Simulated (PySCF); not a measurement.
# C3H10BN: results and run times by method

C3H10BN (SMILES [NH3+][BH2-]C1CC1) has 15 atoms, and is taken here as neutral and with spin multiplicity 1. A run at the PBE0/def2-SVP level (120 basis functions) finished in 85 s in PySCF, on 1 thread of an Intel Xeon at 2.7 GHz. Every run below took under five minutes.

Neighbour distances include: B–N 1.67 Å, C–C 1.50 to 1.51 Å, B–C 1.61 Å, N–H 1.01 Å. Single points, computed with PySCF 2.14.0. Each run used 1 thread of an Intel Xeon at 2.7 GHz.
- PBE (6-31+G*, 110 functions; also forces): 89 s; energy −199.62961 hartree, HOMO–LUMO gap 4.58 eV, dipole 4.90 D
- HF (def2-SVP, 120 functions; also forces): 19 s; energy −198.38774 hartree, HOMO–LUMO gap 13.90 eV, dipole 5.18 D
- B3LYP (6-31G*, 95 functions; Cartesian functions; also forces): 68 s; energy −199.91805 hartree, HOMO–LUMO gap 7.49 eV, dipole 5.07 D
- PBE0 (def2-SVP, 120 functions; also forces): 85 s; energy −199.52915 hartree, HOMO–LUMO gap 7.78 eV, dipole 5.12 D
- B2PLYP (STO-3G, 35 functions; 5 frozen orbitals): 16 s; energy −197.09877 hartree

No ratio to PBE/6-31+G* is drawn for B3LYP/6-31G*, PBE0/def2-SVP or B2PLYP/STO-3G, since the runs differ in settings.

The PBE0/def2-SVP run was launched with `OMP_NUM_THREADS=1 python input.py`.

Times are wall-clock times, each measured once on a host shared with other jobs, which makes it rough. The results hold for the settings shown, and need not be converged.
